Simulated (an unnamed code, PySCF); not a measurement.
# Timings for C5H7N2O: CCSD(T) and more

C5H7N2O (SMILES CC(=O)[n+]1cc[nH]c1) has 15 atoms, and is taken here with a charge of +1 and with spin multiplicity 1. A run at the CCSD(T)/def2-SVP level (147 basis functions) took 30 s in the unnamed code, on 4 threads of an Arm Neoverse V2.

Neighbour distances include: C–O 1.18 Å, C–N 1.32 to 1.48 Å, C–C 1.36 to 1.48 Å, N–H 1.01 Å. NMR calculations, computed with PySCF 2.14.0 (with in-house routines). Settings: density fitting. Each run used 1 thread of an Arm Neoverse V1.
- revPBE (6-31G, 86 functions): mean C shielding 92.1 ppm, mean H shielding 26.98 ppm, HOMO–LUMO gap 4.08 eV
- PBE0 (ANO-RCC-VDZP, 147 functions): mean C shielding 77.6 ppm, mean H shielding 25.34 ppm, HOMO–LUMO gap 6.33 eV

Another geometry was used too. Neighbour distances include: C–O 1.19 Å, C–N 1.33 to 1.49 Å, C–C 1.36 to 1.49 Å, N–H 1.02 Å. Single points, computed with the unnamed code. Each run used 4 threads of an Arm Neoverse V2.
- MP2 (def2-TZVPP, 346 functions; 8 frozen orbitals): 7.2 s; energy −378.52526 hartree, correlation energy −1.41457 hartree
- CCSD(T) (def2-SVP, 147 functions; 8 frozen orbitals): 30 s; energy −377.93383 hartree, correlation energy −1.24878 hartree

No ratio is drawn from the two times, since the runs differ in settings.

Neighbour distances include: C–O 1.18 Å, C–N 1.32 to 1.48 Å, C–C 1.36 to 1.48 Å, N–H 1.01 Å. Single point, run with the unnamed code. Settings: def2-SVP (147 functions); no search from other starts. r²SCAN-D4 took 1.6 s on 4 threads of an Arm Neoverse V2. Result: energy −378.75441 hartree.

The CCSD(T)/def2-SVP run was launched with `dft run input.yaml --threads 4 --pin off --max-ram 7830MiB --events-out events.jsonl --progress --plain --runs-dir runs`.

Each time is the wall time of a single run on a host shared with other jobs, which makes it rough. The unnamed code was a development build of December 2026, and later builds may differ in speed. Unless noted, its times include a search for a lower state from other starts. Results belong to these settings; their convergence is not shown here.
